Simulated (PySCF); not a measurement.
# The cost of calculations on C10H14O3S

C10H14O3S (SMILES CCCOS(=O)(=O)c1ccc(C)cc1) has 28 atoms, and is taken here as neutral and with spin multiplicity 1. An NMR calculation at the PBE0/pcSseg-2 level (707 basis functions) needed 62 s in PySCF, on 2 threads of an Arm Neoverse V2. Every run below took under five minutes.

Neighbour distances include: S–O 1.44 to 1.62 Å, C–S 1.77 Å, C–O 1.43 Å, C–C 1.39 to 1.52 Å. NMR calculations, run with PySCF 2.14.0 (with in-house routines). Settings: pcSseg-2 (707 functions); density fitting. Each run used 2 threads of an Arm Neoverse V2.
- KT3: 35 s; mean C shielding 89.5 ppm, mean H shielding 27.82 ppm, HOMO–LUMO gap 4.51 eV
- PBE0: 62 s; mean C shielding 85.4 ppm, mean H shielding 27.65 ppm, HOMO–LUMO gap 6.36 eV

No cost ratio is given, since the runs differ in settings.

Times are wall-clock times, each measured once on a host shared with other jobs, which makes it rough. The results hold for the settings shown, and need not be converged.
